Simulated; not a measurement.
# C6H5BS at 3 levels of theory: results, times and hardware

C6H5BS (SMILES Bc1sccc1C#C) has 13 atoms, and is taken here as neutral and with spin multiplicity 1. A run at the CCSD(T)/def2-SVP level (141 basis functions) took 15 s, on 2 threads of an Intel Xeon 6975P-C (Granite Rapids). Every run below took under a minute.

Neighbour distances include: C–S 1.70 to 1.73 Å, C–C 1.21 to 1.42 Å, B–C 1.52 Å, C–H 1.07 to 1.09 Å. Single points, run with an electronic-structure code. Each one ran with 2 threads of an Intel Xeon 6975P-C (Granite Rapids).

| Method | Basis | Energy (hartree) | Correlation energy (hartree) | Wall time | Notes |
| --- | --- | --- | --- | --- | --- |
| MP2 | def2-TZVPP (329 functions) | −653.55002 | −1.20157 | 11 s | 12 frozen orbitals |
| CCSD(T) | def2-SVP (141 functions) | −653.00308 | −1.07621 | 15 s | 12 frozen orbitals |

No ratio is drawn from the two times, since the runs differ in settings.

Another geometry was used too. Neighbour distances include: C–S 1.71 to 1.75 Å, C–C 1.20 to 1.41 Å, B–C 1.52 Å, C–H 1.05 to 1.08 Å. Single point, computed with an electronic-structure code. Settings: def2-SVP (141 functions); no search from other starts. r²SCAN-D4 took 1.8 s on 2 threads of an Intel Xeon 6975P-C (Granite Rapids). Result: energy −654.10374 hartree, HOMO–LUMO gap 3.29 eV.

The CCSD(T)/def2-SVP run was launched with `dft run input.yaml --threads 2 --pin off --max-ram 5220MiB --events-out events.jsonl --progress --plain --runs-dir runs`.

Times are wall-clock times, each measured once on a shared host, where other jobs can slow it. The times of the program are those of a development build of December 2026. Unless noted, its times include a search for a lower state from other starts. The results hold for the settings shown, and need not be converged.
